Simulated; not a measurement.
# The cost of calculations on C3H9BF2Si2

C3H9BF2Si2 (SMILES CC1[SiH2]C[SiH]1B(F)F) has 17 atoms, and is taken here as neutral and with spin multiplicity 1. A run at the r²SCAN-D4/def2-SVP level (165 basis functions) took 2.9 s, on 4 threads of an Arm Neoverse V1. Every run below took under ten seconds.

Neighbour distances include: Si–C 1.92 to 1.94 Å, B–Si 1.97 Å, B–F 1.32 Å, C–C 1.52 Å. Single points, computed with an electronic-structure code. Each run used 4 threads of an Arm Neoverse V1.
- r²SCAN-D4 (def2-SVP, 165 functions; no search from other starts): 2.9 s; energy −922.69988 hartree
- HF (STO-3G, 57 functions): 0.26 s; energy −909.27256 hartree

No cost ratio is given, since the runs differ in settings.

The r²SCAN-D4/def2-SVP run was launched with `dft run input.yaml --threads 4 --pin off --max-ram 7830MiB --events-out events.jsonl --progress --plain --runs-dir runs`.

Times are wall-clock times, each measured once on a host shared with other jobs, which makes it rough. The times of the program are those of a development build of December 2026. Unless noted, its times include a search for a lower state from other starts. Results belong to these settings; their convergence is not shown here.
